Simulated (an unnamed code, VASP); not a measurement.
# The cost of calculations on ZnIn15O23

The system is a supercell of composition ZnIn15O23 with a charge of +1 per cell. A run at the HSE06 level (39 atoms, 1×1×1 shifted k mesh) finished in 33 s in the unnamed code, on 8 threads of an Intel Xeon Platinum 8488C (Sapphire Rapids), building on an earlier run.

Cell: 39 atoms, edges of 8.910 Å, angles of 109.5°, 13.96 Å³ per atom. Single points with forces, run with the unnamed code. Settings: a 1×1×1 shifted k mesh; no spin polarisation. Each run used 8 threads of an Intel Xeon Platinum 8488C (Sapphire Rapids).
- PBE (plane waves to 550 eV with PAW (an earlier set)): 4.6 s; gap 2.75 eV, largest force 0.008 eV/Å
- r²SCAN (plane waves to 500 eV with PAW (an earlier set)): 5.6 s; gap 3.08 eV, largest force 0.202 eV/Å
- HSE06 (plane waves to 420 eV with PAW (an earlier set); started from an earlier run; also populations and analysis of states): 33 s; gap 4.12 eV, largest force 0.370 eV/Å

No ratio to PBE is drawn for r²SCAN or HSE06, since the runs differ in settings.

Cell: 39 atoms, edges of 8.910 Å, angles of 109.5°, 13.96 Å³ per atom. Its atoms' positions may differ from those above. Single points with forces and stress, computed with VASP 6.6.1. Settings: plane waves to 520 eV with PAW (In_d, O, Zn); a 1×1×1 k mesh; no spin polarisation.
- PBE: largest force 0.032 eV/Å
- PBE0 (PRECFOCK = Fast; also fields on a grid): largest force 0.324 eV/Å

The HSE06 run was launched with `dft run input.yaml --threads 8 --pin off --max-ram 18841MiB --backend cpu --events-out ev --progress --plain --runs-dir out`.

Times are wall-clock times, each measured once on a shared host, where other jobs can slow it. The times of the unnamed code are those of a development build of December 2026. Gaps lie between the cell's highest filled and lowest empty level on the k mesh. The 1×1×1 mesh is coarse, and a denser one would cost more. Results belong to these settings; their convergence is not shown here.
